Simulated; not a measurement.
# What HF and r²SCAN cost for CH4BeGeSi

CH4BeGeSi has 8 atoms, and is taken here as neutral and with spin multiplicity 1. A run at the r²SCAN-D4/def2-SVP level (93 basis functions) finished in 1.6 s, on 2 threads of an Arm Neoverse V2. Every run below took under ten seconds.

Neighbour distances: Ge–C 1.78 Å, Si–C 1.75 Å, Si–H 1.47 to 1.50 Å, Be–H 1.29 Å. No bond of normal length joins CH2GeSi and BeH2, which come within 1.82 Å. Single points, run with an electronic-structure code. Each run used 2 threads of an Arm Neoverse V2.
- r²SCAN-D4 (def2-SVP, 93 functions; no search from other starts): 1.6 s; energy −2421.12727 hartree
- HF (STO-3G, 41 functions): 0.18 s; energy −2391.27959 hartree

No ratio is drawn from the two times, since the runs differ in settings.

The r²SCAN-D4/def2-SVP run was launched with `dft run input.yaml --threads 2 --pin off --max-ram 4350MiB --events-out events.jsonl --progress --plain --runs-dir runs`.

Each time is the wall time of a single run on a shared host, where other jobs can slow it. The program was a development build of December 2026, and later builds may differ in speed. Unless noted, its times include a search for a lower state from other starts. The results hold for the settings shown, and need not be converged.
